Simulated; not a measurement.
# ZnBH2F: results and run times by method

ZnBH2F has 5 atoms, and is taken here with a charge of +1 and with spin multiplicity 2. A run at the CCSD(T)/def2-TZVPP level (154 basis functions) finished in 97 s, on 2 threads of an Arm Neoverse V2. Every run below took under five minutes.

Neighbour distances: Zn–F 1.76 Å, Zn–B 2.03 Å, B–H 1.20 Å. Single points, run with an electronic-structure code. Settings: unrestricted. Each one ran with 2 threads of an Arm Neoverse V2.

| Method | Basis | Energy (hartree) | Correlation energy (hartree) | Wall time | Notes |
| --- | --- | --- | --- | --- | --- |
| PBE-D4 | def2-TZVPP (154 functions) | −1904.53068 | – | 9.5 s |  |
| r²SCAN-D4 | def2-TZVPP (154 functions) | −1904.86256 | – | 12 s |  |
| B3LYP-D4 | def2-TZVPP (154 functions) | −1904.99561 | – | 5.5 s |  |
| PBE0-D4 | def2-TZVPP (154 functions) | −1904.55073 | – | 3.9 s |  |
| ωB97M-V | def2-TZVPP (154 functions) | −1904.79004 | – | 11 s |  |
| B2PLYP | def2-TZVPP (154 functions) | −1904.57564 | – | 4.5 s | 11 frozen orbitals |
| MP2 | def2-QZVPP (274 functions) | −1903.70962 | −0.88186 | 43 s | 11 frozen orbitals |
| CCSD(T) | def2-TZVPP (154 functions) | −1903.59036 | −0.81413 | 97 s | 11 frozen orbitals |

No ratio to PBE-D4/def2-TZVPP is drawn for the higher levels, because of different settings or searches for a lower state.

The CCSD(T)/def2-TZVPP run was launched with `dft run in.yaml --threads 2 --pin off --events-out ev --progress --plain --max-ram 4352MiB`.

Each time is the wall time of a single run on a host shared with other jobs, which makes it rough. The times of the program are those of a development build of December 2026. Unless noted, its times include a search for a lower state from other starts. The results hold for the settings shown, and need not be converged.
